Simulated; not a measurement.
# What PBE and HSE06 cost for Ge3Si3N8

The system is a crystal of composition Ge3Si3N8. A run at the HSE06 level (14 atoms, 2×6×2 k mesh) took 2.0 min, on one NVIDIA H100 GPU and 2 threads of an AMD EPYC 7R13 (Zen 3). Every run below took under five minutes.

Cell: 14 atoms, space group Pm, edges of 7.836, 2.992 and 7.809 Å, angles of 90°, 119.9° and 90°, 11.34 Å³ per atom. Single points with forces, stress and bands on a path, computed with an electronic-structure code. Settings: no spin polarisation. Hardware for each run: one NVIDIA H100 GPU and 2 threads of an AMD EPYC 7R13 (Zen 3).
- PBE (plane waves to 420 eV with PAW; 4×8×4 mesh): 18 s; gap 3.38 eV, pressure 6.1 GPa, largest force 0.160 eV/Å
- r²SCAN (plane waves to 500 eV with PAW; 4×8×4 mesh): 29 s; gap 3.90 eV, pressure 0.0 GPa, largest force 0.004 eV/Å
- HSE06 (plane waves to 420 eV with PAW; 2×6×2 mesh): 2.0 min; gap 4.92 eV, pressure −0.6 GPa, largest force 0.064 eV/Å
- PBE0 (plane waves to 420 eV with PAW; 2×6×2 mesh): 2.4 min; gap 5.66 eV, pressure −0.8 GPa, largest force 0.066 eV/Å

No ratio to PBE is drawn for r²SCAN, HSE06 or PBE0, since the runs differ in settings.

Starting cell: 14 atoms, space group Pm, edges of 7.905, 3.019 and 7.908 Å, angles of 90°, 120.3° and 90°, 11.64 Å³ per atom. Relaxation of cell and atoms, run with an electronic-structure code. Further output: fields on a grid. Settings: plane waves to 500 eV with PAW; a 4×8×4 k mesh; no spin polarisation. r²SCAN took 51 s on one NVIDIA H100 GPU and 2 threads of an AMD EPYC 7R13 (Zen 3). Result: relaxed volume 11.34 Å³/atom, gap 3.90 eV.

Each time is the wall time of a single run on a shared host, where other jobs can slow it. Other jobs may have used the GPU too. The times of the program are those of a development build of December 2026. Gaps are read on the k mesh, which can miss the band edges. Results belong to these settings; their convergence is not shown here.
